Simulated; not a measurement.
# What PBEsol and HSE06 cost for Ti23ZnO48

The system is a supercell of composition Ti23ZnO48 with a charge of −2 per cell. A relaxation of the atoms at the HSE06 level (72 atoms, 1×1×1 shifted k mesh) finished in 32 s, on one NVIDIA GB200 GPU and 8 threads of an Arm Neoverse V2.

Starting cell: 72 atoms, edges of 9.183, 9.183 and 8.817 Å, angles of 90°, 10.33 Å³ per atom. Relaxation of the atoms, computed with an electronic-structure code. Further output: populations and analysis of states. Settings: plane waves to 420 eV with PAW; a 1×1×1 shifted k mesh; no spin polarisation; symmetry off. HSE06 took 32 s on one NVIDIA GB200 GPU and 8 threads of an Arm Neoverse V2. Result: gap 3.72 eV.

Starting cell: 72 atoms, edges of 9.183, 9.183 and 8.817 Å, angles of 90°, 10.33 Å³ per atom. Its atoms' positions may differ from those above. Relaxation of the atoms, computed with an electronic-structure code. Further output: populations. Settings: plane waves to 420 eV with PAW; a 1×1×1 shifted k mesh; no spin polarisation; symmetry off. PBEsol took 7.0 s on one NVIDIA GB200 GPU and 8 threads of an Arm Neoverse V2. Result: gap 2.14 eV.

The HSE06 run was launched with `dft run in.yaml --threads 8 --pin off --max-ram 118750MiB --runs-dir r --events-out ev --progress --plain --backend cuda --devices 0, --max-vram 170GiB`.

Times are wall-clock times, each measured once on a host shared with other jobs, which makes it rough. Other jobs may have used the GPU too. The times of the program are those of a development build of December 2026. Gaps lie between the cell's highest filled and lowest empty level on the k mesh. The 1×1×1 mesh is coarse, and a denser one would cost more. Results belong to these settings; their convergence is not shown here.
